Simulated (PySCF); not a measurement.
How long does B3LYP take for C8H7ClO?

C8H7ClO (SMILES Cc1ccc(Cl)ccc1=O) has 17 atoms, and is taken here as neutral and with spin multiplicity 1. A run at the B3LYP/def2-SVP level (179 basis functions) needed 27 s in PySCF, on 1 thread of an Arm Neoverse N1.

Neighbour distances: C–Cl 1.74 Å, C–O 1.23 Å, C–C 1.35 to 1.49 Å, C–H 1.08 to 1.09 Å. NMR calculation, computed with PySCF 2.14.0 (with in-house routines). Settings: 6-31G* (158 functions); density fitting. WP04 took 45 s on 1 thread of an Arm Neoverse N1. Result: mean C shielding 62.3 ppm, mean H shielding 27.91 ppm, HOMO–LUMO gap 3.60 eV.

The geometry is the same as above. Single point, run with PySCF 2.14.0 (with in-house routines). Settings: def2-SVP (179 functions); density fitting. B3LYP took 27 s on 1 thread of an Arm Neoverse N1. Result: energy −844.04249 hartree, HOMO–LUMO gap 4.04 eV, dipole 2.63 D.

Times are wall-clock times, each measured once on a shared host, where other jobs can slow it. The results hold for the settings shown, and need not be converged.
